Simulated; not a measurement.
# What PBE and r²SCAN cost for ScZr

The system is a crystal of composition ScZr. A relaxation of cell and atoms at the r²SCAN level (2 atoms, 16×16×16 k mesh) finished in 61 s, on 1 thread of an Arm Neoverse V2.

Starting cell: 2 atoms, space group Pm-3m, edges of 3.654 Å, angles of 90°, 24.40 Å³ per atom. Relaxations of cell and atoms, run with an electronic-structure code. Settings: a 16×16×16 k mesh; no spin polarisation. Each one ran with 1 thread of an Arm Neoverse V2.
- PBE (plane waves to 420 eV with PAW): 32 s; relaxed volume 23.40 Å³/atom, no gap
- r²SCAN (plane waves to 500 eV with PAW): 61 s; relaxed volume 23.63 Å³/atom, no gap

No cost ratio is given, since the runs differ in settings.

The r²SCAN run was launched with `dft run input.yaml --threads 1 --pin off --max-ram 3072MiB --backend cpu --events-out ev --progress --plain --runs-dir out`.

Each time is the wall time of a single run on a host shared with other jobs, which makes it rough. The times of the program are those of a development build of December 2026. Results belong to these settings; their convergence is not shown here.
